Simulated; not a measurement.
# Timings for B2SiH6: PBE, MP2 and more

B2SiH6 has 9 atoms, and is taken here with a charge of +1 and with spin multiplicity 2. A run at the MP2/def2-QZVPP level (364 basis functions) took 34 s, on 2 threads of an Arm Neoverse V1.

Neighbour distances: B–Si 2.01 Å, Si–H 1.49 Å, B–H 1.20 Å. Single points, run with an electronic-structure code. Settings: unrestricted. Each run used 2 threads of an Arm Neoverse V1.

| Method | Basis | Energy (hartree) | Correlation energy (hartree) | Wall time | Notes |
| --- | --- | --- | --- | --- | --- |
| PBE-D4 | def2-TZVPP (188 functions) | −342.12023 | – | 7.5 s |  |
| r²SCAN-D4 | def2-TZVPP (188 functions) | −342.30093 | – | 12 s |  |
| B3LYP-D4 | def2-TZVPP (188 functions) | −342.41374 | – | 6.0 s |  |
| PBE0-D4 | def2-TZVPP (188 functions) | −342.16582 | – | 5.5 s |  |
| ωB97M-V | def2-TZVPP (188 functions) | −342.28912 | – | 20 s |  |
| B2PLYP | def2-TZVPP (188 functions) | −342.18180 | – | 8.0 s | 7 frozen orbitals |
| MP2 | def2-TZVPP (188 functions) | −341.69661 | −0.29256 | 5.5 s | 7 frozen orbitals |
| MP2 | def2-QZVPP (364 functions) | −341.72749 | −0.31158 | 34 s | 7 frozen orbitals |

No ratio to PBE-D4/def2-TZVPP is drawn for the higher levels, because of different settings or searches for a lower state.

The MP2/def2-QZVPP run was launched with `dft run in.yaml --threads 2 --pin off --events-out ev --progress --plain --max-ram 4352MiB`.

Each time is the wall time of a single run on a host shared with other jobs, which makes it rough. The program was a development build of December 2026, and later builds may differ in speed. Unless noted, its times include a search for a lower state from other starts. The results hold for the settings shown, and need not be converged.
